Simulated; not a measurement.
# What r²SCAN and CCSD(T) cost for C6H6SeSi

C6H6SeSi (SMILES C#Cc1c[se]cc1[SiH3]) has 14 atoms, and is taken here as neutral and with spin multiplicity 1. A run at the CCSD(T)/def2-SVP level (164 basis functions) needed 2.4 min, on 2 threads of an Arm Neoverse V1.

Neighbour distances include: C–Se 1.86 to 1.87 Å, Si–C 1.88 Å, C–C 1.21 to 1.46 Å, Si–H 1.49 Å. Single points, run with an electronic-structure code. Each run used 2 threads of an Arm Neoverse V1.
- MP2 (def2-TZVPP, 360 functions; 20 frozen orbitals): 34 s; energy −2920.80898 hartree, correlation energy −1.33175 hartree
- CCSD(T) (def2-SVP, 164 functions; 20 frozen orbitals): 2.4 min; energy −2920.02429 hartree, correlation energy −1.20215 hartree

No cost ratio is given, since the runs differ in settings.

Another geometry was used too. Neighbour distances include: C–Se 1.85 to 1.86 Å, Si–C 1.88 Å, C–C 1.20 to 1.43 Å, Si–H 1.46 Å. Single point, computed with an electronic-structure code. Settings: def2-SVP (164 functions); no search from other starts. r²SCAN-D4 took 6.0 s on 2 threads of an Arm Neoverse V1. Result: energy −2922.48159 hartree, HOMO–LUMO gap 4.08 eV.

The CCSD(T)/def2-SVP run was launched with `dft run input.yaml --threads 2 --pin off --max-ram 5220MiB --events-out events.jsonl --progress --plain --runs-dir runs`.

Times are wall-clock times, each measured once on a shared host, where other jobs can slow it. The program was a development build of December 2026, and later builds may differ in speed. Unless noted, its times include a search for a lower state from other starts. Results belong to these settings; their convergence is not shown here.
